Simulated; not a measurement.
How long does CCSDT(Q) take for GaSiH3?

GaSiH3 has 5 atoms, and is taken here with a charge of +1 and with spin multiplicity 2. A run at the CCSDT(Q)/cc-pVDZ level (60 basis functions) finished in 23 s, on 1 thread of an AMD EPYC 7R13 (Zen 3).

Neighbour distances: Ga–Si 2.26 Å, Ga–H 1.58 Å, Si–H 1.60 Å. Single points, run with an electronic-structure code. Settings: unrestricted.

Method    Basis                    Energy (hartree)  Correlation energy (hartree)  Wall time  Hardware                                            Notes
PBE       cc-pVDZ (60 functions)   −2215.28398       –                             3.1 s      1 thread, AMD EPYC 7R13 (Zen 3)
B97M-V    cc-pVDZ (60 functions)   −2215.28648       –                             11 s       1 thread, AMD EPYC 7R13 (Zen 3)
r²SCAN    cc-pVDZ (60 functions)   −2215.68437       –                             8.0 s      1 thread, AMD EPYC 7R13 (Zen 3)
HF        cc-pVDZ (60 functions)   −2213.52873       –                             2.2 s      1 thread, AMD EPYC 7R13 (Zen 3)
B3LYP     cc-pVDZ (60 functions)   −2215.79785       –                             3.4 s      1 thread, AMD EPYC 7R13 (Zen 3)
PBE0      cc-pVDZ (60 functions)   −2215.35013       –                             3.6 s      1 thread, AMD EPYC 7R13 (Zen 3)
ωB97M-V   cc-pVDZ (60 functions)   −2215.59136       –                             11 s       1 thread, AMD EPYC 7R13 (Zen 3)
B2PLYP    cc-pVDZ (60 functions)   −2215.17533       –                             3.5 s      1 thread, AMD EPYC 7R13 (Zen 3)                     19 frozen orbitals
RPA@PBE   cc-pVDZ (60 functions)   −2213.79863       −0.30657                      4.0 s      1 thread, AMD EPYC 7R13 (Zen 3)                     19 frozen orbitals
CCSD(T)   cc-pVDZ (60 functions)   −2213.70789       −0.17916                      6.0 s      1 thread, AMD EPYC 7R13 (Zen 3)                     19 frozen orbitals
CCSD(T)   cc-pVTZ (119 functions)  −2213.82309       −0.20798                      4.1 s      1 × NVIDIA H100 + 2 threads, AMD EPYC 7R13 (Zen 3)  19 frozen orbitals; also forces
CCSDT(Q)  cc-pVDZ (60 functions)   −2213.70969       −0.18096                      23 s       1 thread, AMD EPYC 7R13 (Zen 3)                     19 frozen orbitals

No ratio to PBE/cc-pVDZ is drawn for the higher levels, because of different hardware or settings or searches for a lower state. CCSDT(Q)/cc-pVDZ lies 1.80 millihartree below CCSD(T)/cc-pVDZ.

The CCSDT(Q)/cc-pVDZ run was launched with:
    dft run in.yaml --threads 1 --pin off --events-out ev --progress --plain --max-ram 4096MiB --backend cpu

Times are wall-clock times, each measured once on a shared host, where other jobs can slow it. Other jobs may have used the GPU too. The times of the program are those of a development build of December 2026. Unless noted, its times include a search for a lower state from other starts. The results hold for the settings shown, and need not be converged.
